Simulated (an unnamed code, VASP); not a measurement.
# Zn14GaO16 at 5 levels of theory: results, times and hardware

The system is a supercell of composition Zn14GaO16 with a charge of −1 per cell. A run at the HSE06 level (31 atoms, 1×1×1 shifted k mesh) finished in 50 s in the unnamed code, on 8 threads of an Arm Neoverse V1.

Cell: 31 atoms, edges of 6.560, 6.560 and 10.588 Å, angles of 90°, 90° and 120°, 12.73 Å³ per atom. Single points with forces, computed with the unnamed code. Settings: no spin polarisation. Each one ran with 8 threads of an Arm Neoverse V1.

| Method | Basis | k mesh | Gap (eV) | Largest force (eV/Å) | Wall time |
| --- | --- | --- | --- | --- | --- |
| LDA | PAW (an earlier set), 420 eV | 1×1×1 shifted | 2.23 | 0.529 | 4.5 s |
| PBE | PAW (an earlier set), 420 eV | 2×2×2 shifted | 1.26 | 0.135 | 12 s |
| r²SCAN | PAW (an earlier set), 500 eV | 1×1×1 shifted | 2.74 | 0.327 | 8.4 s |
| HSE06 | PAW (an earlier set), 420 eV | 1×1×1 shifted | 4.02 | 0.386 | 50 s |

No ratio to PBE is drawn for r²SCAN or HSE06, since the runs differ in settings. The gap is 1.79 eV wider with HSE06 than with LDA. At one k point in this cell, the results of HSE06 may be off.

Cell: 31 atoms, edges of 6.560, 6.560 and 10.588 Å, angles of 90°, 90° and 120°, 12.73 Å³ per atom. Its atoms' positions may differ from those above. Single points with forces and stress, computed with VASP 6.6.1. Settings: plane waves to 520 eV with PAW (Ga_d, O, Zn); a 1×1×1 k mesh; no spin polarisation. Each run used one NVIDIA H100 GPU and 1 MPI rank on an AMD EPYC 7R13 (Zen 3).

| Method | Largest force (eV/Å) | Notes |
| --- | --- | --- |
| PBE | 0.082 |  |
| PBE0 | 0.507 | PRECFOCK = Fast |

The HSE06 run was launched with `dft run input.yaml --threads 8 --pin off --max-ram 19783MiB --backend cpu --events-out ev --progress --plain --runs-dir out`.

Each time is the wall time of a single run on a host shared with other jobs, which makes it rough. The unnamed code was a development build of December 2026, and later builds may differ in speed. Gaps lie between the cell's highest filled and lowest empty level on the k mesh. The 1×1×1 mesh is coarse, and a denser one would cost more. Results belong to these settings; their convergence is not shown here.
